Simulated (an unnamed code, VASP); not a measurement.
# How long does r²SCAN take for Cs2NaP?

The system is a crystal of composition Cs2NaP. A relaxation of cell and atoms at the r²SCAN+rVV10 level (4 atoms, 6×6×2 k mesh) needed 99 s in the unnamed code, on 2 threads of an Arm Neoverse V2.

Starting cell: 4 atoms, space group P-4m2, edges of 3.922, 3.922 and 13.169 Å, angles of 90°, 50.65 Å³ per atom. Relaxation of cell and atoms, computed with the unnamed code. Further output: fields on a grid. Settings: plane waves to 500 eV with PAW; a 6×6×2 k mesh; no spin polarisation. r²SCAN+rVV10 took 99 s on 2 threads of an Arm Neoverse V2. Result: relaxed volume 52.95 Å³/atom, no gap.

The cell is the same as at the start above. Single point with forces and stress, run with VASP 6.6.1. Settings: plane waves to 500 eV with PAW (Cs_sv, Na_pv, P); a 4×4×4 k mesh; no spin polarisation; PBEsol. Result: no gap, pressure 0.1 GPa, largest force 0.027 eV/Å.

The r²SCAN+rVV10 run was launched with `dft run input.yaml --threads 2 --pin off --max-ram 2211MiB --backend cpu --events-out ev --progress --plain --runs-dir out`.

Times are wall-clock times, each measured once on a host shared with other jobs, which makes it rough. The unnamed code was a development build of December 2026, and later builds may differ in speed. The results hold for the settings shown, and need not be converged.
